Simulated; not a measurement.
# What PBEsol and r²SCAN cost for Cs2SnF6

The system is a crystal of composition Cs2SnF6. A relaxation of cell and atoms at the r²SCAN+rVV10 level (9 atoms, 6×6×4 k mesh) finished in 52 s, on 4 threads of an Arm Neoverse V2. Every run below took under a minute.

Starting cell: 9 atoms, space group P-31m, edges of 6.659, 6.659 and 5.210 Å, angles of 90°, 90° and 120°, 22.23 Å³ per atom. Relaxation of cell and atoms, run with an electronic-structure code. Settings: plane waves to 500 eV with PAW; a 6×6×4 k mesh; no spin polarisation. r²SCAN+rVV10 took 52 s on 4 threads of an Arm Neoverse V2. Result: relaxed volume 21.75 Å³/atom, gap 6.40 eV.

Starting cell: 9 atoms, space group P-31m, edges of 5.962, 5.962 and 5.595 Å, angles of 90°, 90° and 120°, 19.14 Å³ per atom. Relaxation of cell and atoms, run with an electronic-structure code. Settings: plane waves to 420 eV with PAW; a 6×6×4 k mesh; no spin polarisation. PBEsol took 46 s on 4 threads of an Arm Neoverse V2. Result: relaxed volume 22.23 Å³/atom, gap 5.49 eV.

The r²SCAN+rVV10 run was launched with `dft run input.yaml --threads 4 --pin off --max-ram 4608MiB --backend cpu --events-out ev --progress --plain --runs-dir out`.

Times are wall-clock times, each measured once on a host shared with other jobs, which makes it rough. The program was a development build of December 2026, and later builds may differ in speed. Gaps are read on the k mesh, which can miss the band edges. The results hold for the settings shown, and need not be converged.
